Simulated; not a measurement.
# The cost of calculations on MgBSi215

The system is a supercell of composition MgBSi215 with a charge of +1 per cell. A run at the HSE06 level (217 atoms, 1×1×1 shifted k mesh) finished in 3.8 min, on one NVIDIA GB200 GPU and 8 threads of an Arm Neoverse V2.

Cell: 217 atoms, edges of 16.298 Å, angles of 90°, 19.95 Å³ per atom. Single point with forces, populations and analysis of states, computed with an electronic-structure code. Settings: plane waves to 420 eV with PAW; a 1×1×1 shifted k mesh; no spin polarisation; symmetry off. HSE06 took 3.8 min on one NVIDIA GB200 GPU and 8 threads of an Arm Neoverse V2. Result: gap 1.43 eV, largest force 0.106 eV/Å.

Starting cell: 217 atoms, edges of 16.298 Å, angles of 90°, 19.95 Å³ per atom. Its atoms' positions may differ from those above. Relaxation of the atoms, computed with an electronic-structure code. Further output: populations. Settings: plane waves to 420 eV with PAW; a 1×1×1 shifted k mesh; no spin polarisation; symmetry off. PBEsol took 14 s on one NVIDIA GB200 GPU and 8 threads of an Arm Neoverse V2. Result: gap 0.75 eV.

The HSE06 run was launched with `dft run in.yaml --threads 8 --pin off --max-ram 118750MiB --runs-dir r --events-out ev --progress --plain --backend cuda --devices 0, --max-vram 170GiB`.

Times are wall-clock times, each measured once on a shared host, where other jobs can slow it. Other jobs may have used the GPU too. The program was a development build of December 2026, and later builds may differ in speed. Gaps lie between the cell's highest filled and lowest empty level on the k mesh. The results hold for the settings shown, and need not be converged.
